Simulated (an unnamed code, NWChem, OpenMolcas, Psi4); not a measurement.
# CH2FN at 19 levels of theory: results, times and hardware

CH2FN (SMILES N=CF) has 5 atoms, and is taken here as neutral and with spin multiplicity 1.

Neighbour distances: C–F 1.33 Å, C–N 1.24 Å, N–H 1.02 Å, C–H 1.09 Å. Single points, run with the unnamed code. Settings: STO-3G (17 functions). Hardware for each run: 1 thread of an Arm Neoverse V2.

| Method | Energy (hartree) | Correlation energy (hartree) | Wall time | Notes |
| --- | --- | --- | --- | --- |
| PBE | −190.99064 | – | 0.79 s |  |
| revPBE | −191.15732 | – | 0.83 s |  |
| r²SCAN | −191.13383 | – | 1.8 s |  |
| HF | −190.28624 | – | 0.08 s |  |
| B3LYP | −191.18416 | – | 0.81 s |  |
| HSE06 | −191.01329 | – | 0.99 s |  |
| PBE0 | −191.02136 | – | 0.76 s |  |
| B2PLYP | −190.93979 | – | 1.0 s | 3 frozen orbitals |
| MP2 | −190.41906 | −0.13282 | 0.10 s | 3 frozen orbitals |
| RPA@PBE | −190.52268 | −0.26090 | 1.1 s | 3 frozen orbitals |
| CCSD(T) | −190.45260 | −0.16636 | 0.16 s | 3 frozen orbitals |
| CCSDT | −190.45325 | −0.16700 | 0.28 s | 3 frozen orbitals |
| CCSDT(Q) | −190.45365 | −0.16741 | 0.36 s | 3 frozen orbitals |
| CCSDTQ | −190.45365 | −0.16741 | 8.1 s | 3 frozen orbitals |
| full CI | −190.45366 | – | 18 s | 3 frozen orbitals |

On like hardware and at like settings, B2PLYP took about 0.58 times as long as r²SCAN, RPA@PBE about 0.66 times and full CI about 10 times. A ratio under one can come from fewer iterations or a quieter host. No ratio to r²SCAN is drawn for the other higher levels, because of different settings or a very short run. CCSDTQ lies 1.05 millihartree below CCSD(T).

The geometry is the same as above. Single points, run with Psi4 1.11.

| Method | Basis | Energy (hartree) | Correlation energy (hartree) | HOMO–LUMO gap (eV) | Dipole (D) | Hardware | Notes |
| --- | --- | --- | --- | --- | --- | --- | --- |
| SVWN5 | 6-31G (31 functions) | −192.37423 | – | 5.42 | 3.07 | 1 thread, Intel Xeon 6975P-C (Granite Rapids) | also forces |
| SOGGA11-X-D3(0) | 3ZaPa-NR (153 functions) | −194.02612 | – | 9.68 | 2.80 | 1 thread, Intel Xeon 6975P-C (Granite Rapids) | DKH3; density fitting |
| CCSD(T) | 6-311+G** (78 functions) | −193.50622 | −0.55140 | – | – | 1 thread, AMD EPYC 7B13 (Zen 3) | 3 frozen orbitals |

No ratio to SVWN5/6-31G is drawn for SOGGA11-X-D3(0)/3ZaPa-NR or CCSD(T)/6-311+G**, since the runs differ in hardware or settings.

The geometry is the same as above. Single points, run with NWChem 7.3.0.

| Method | Basis | Energy (hartree) | Correlation energy (hartree) | Dipole (D) | Hardware | Notes |
| --- | --- | --- | --- | --- | --- | --- |
| BLYP | def2-TZVP | −193.93327 | – | – | 1 thread, AMD EPYC 9R45 (Zen 5) |  |
| r²SCAN | 3-21G | −192.70763 | – | – | 1 thread, Intel Xeon 6975P-C (Granite Rapids) |  |
| B3LYP | cc-pVTZ (118 functions) | −193.95963 | – | 2.73 | 1 thread, AMD EPYC 7R13 (Zen 3) |  |
| MP2 | def2-TZVPP (121 functions) | −193.59216 | −0.60874 | – | 1 thread, AMD EPYC 9R45 (Zen 5) | 3 frozen orbitals |
| CCSD(T) | 6-311+G** (78 functions) | −193.50622 | −0.55140 | – | 1 thread, Intel Xeon 6975P-C (Granite Rapids) | 3 frozen orbitals |

No ratio to BLYP/def2-TZVP is drawn for the higher levels, since the runs differ in hardware or settings.

The geometry is the same as above. Single points, computed with OpenMolcas 26.06. Each run used 1 thread of an Arm Neoverse V2.

| Method | Basis | Energy (hartree) | Correlation energy (hartree) | HOMO–LUMO gap (eV) | Dipole (D) | Notes |
| --- | --- | --- | --- | --- | --- | --- |
| SVWN5 | 6-31G (31 functions) | −192.37423 | – | 5.42 | 3.07 | also forces |
| HF | def2-SVP (52 functions) | −192.74477 | – | 17.14 | 3.26 | also forces |
| PBE0 | def2-SVP (52 functions) | −193.52747 | – | 8.70 | 2.80 | also forces |
| MP2 | def2-SVPD (79 functions) | −193.25945 | −0.50076 | – | – | 3 frozen orbitals |
| CCSD | 6-311+G** (78 functions) | −193.48765 | −0.53283 | – | – | 3 frozen orbitals |

No ratio to SVWN5/6-31G is drawn for PBE0/def2-SVP, MP2/def2-SVPD or CCSD/6-311+G**, since the runs differ in settings.

The CCSD(T)/6-311+G** (Psi4) run was launched with `psi4 -n 1 input.inp input.out`.

Times are wall-clock times, each measured once on a shared host, where other jobs can slow it. The unnamed code was a development build of December 2026, and later builds may differ in speed. Unless noted, its times include a search for a lower state from other starts. The results hold for the settings shown, and need not be converged.
